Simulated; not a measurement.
# How long does CCSD(T) take for CPS?

CPS (SMILES [C]1=PS1) has 3 atoms, and is taken here as neutral and with spin multiplicity 2. A run at the CCSD(T)/def2-TZVPP level (115 basis functions) took 40 s, on 1 thread of an Arm Neoverse V1. Every run below took under a minute.

Neighbour distances: P–S 2.11 Å, C–S 1.79 Å, C–P 1.78 Å. Single points, run with an electronic-structure code. Settings: unrestricted. Hardware for each run: 1 thread of an Arm Neoverse V1.

| Method | Basis | Energy (hartree) | Correlation energy (hartree) | Dipole (D) | Wall time | Notes |
| --- | --- | --- | --- | --- | --- | --- |
| PBE0 | def2-TZVPD (126 functions) | −777.25431 | – | 1.84 | 9.0 s | also forces |
| CCSD(T) | def2-TZVPP (115 functions) | −776.55120 | −0.49151 | – | 40 s | 11 frozen orbitals |

No ratio is drawn from the two times, since the runs differ in settings. ⟨S²⟩ of the unrestricted determinant reaches 1.02, against 0.75 for a pure spin state. The T1 diagnostic reaches 0.061, so coupled cluster is less dependable here than usual.

Another geometry was used too. Neighbour distances: P–S 2.09 Å, C–S 1.76 Å, C–P 1.73 Å. Single point, computed with an electronic-structure code. Settings: def2-SVP (50 functions); unrestricted; no search from other starts. r²SCAN-D4 took 2.1 s on 1 thread of an Arm Neoverse V1. Result: energy −777.18785 hartree.

The CCSD(T)/def2-TZVPP run was launched with `dft run input.yaml --threads 1 --pin off --max-ram 2610MiB --events-out events.jsonl --progress --plain --runs-dir runs`.

Times are wall-clock times, each measured once on a host shared with other jobs, which makes it rough. The times of the program are those of a development build of December 2026. Unless noted, its times include a search for a lower state from other starts. The results hold for the settings shown, and need not be converged.
